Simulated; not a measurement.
BeVOs2 at 2 levels of theory: results, times and hardware

The system is a crystal of composition BeVOs2. A relaxation of cell and atoms at the r²SCAN level (4 atoms, 14×14×14 k mesh) finished in 72 s, on 1 thread of an Arm Neoverse V1.

Starting cell: 4 atoms, space group Fm-3m, edges of 4.132 Å, angles of 60°, 12.47 Å³ per atom. Relaxations of cell and atoms, computed with an electronic-structure code. Settings: a 14×14×14 k mesh; no spin polarisation. Each run used 1 thread of an Arm Neoverse V1.

Method  Basis        Relaxed volume (Å³/atom)  Gap (eV)  Wall time
PBE     PAW, 420 eV  12.60                     none      33 s
r²SCAN  PAW, 500 eV  12.40                     none      72 s

No cost ratio is given, since the runs differ in settings.

The r²SCAN run was launched with:
    dft run input.yaml --threads 1 --pin off --max-ram 2560MiB --backend cpu --events-out ev --progress --plain --runs-dir out

Times are wall-clock times, each measured once on a host shared with other jobs, which makes it rough. The program was a development build of December 2026, and later builds may differ in speed. The results hold for the settings shown, and need not be converged.
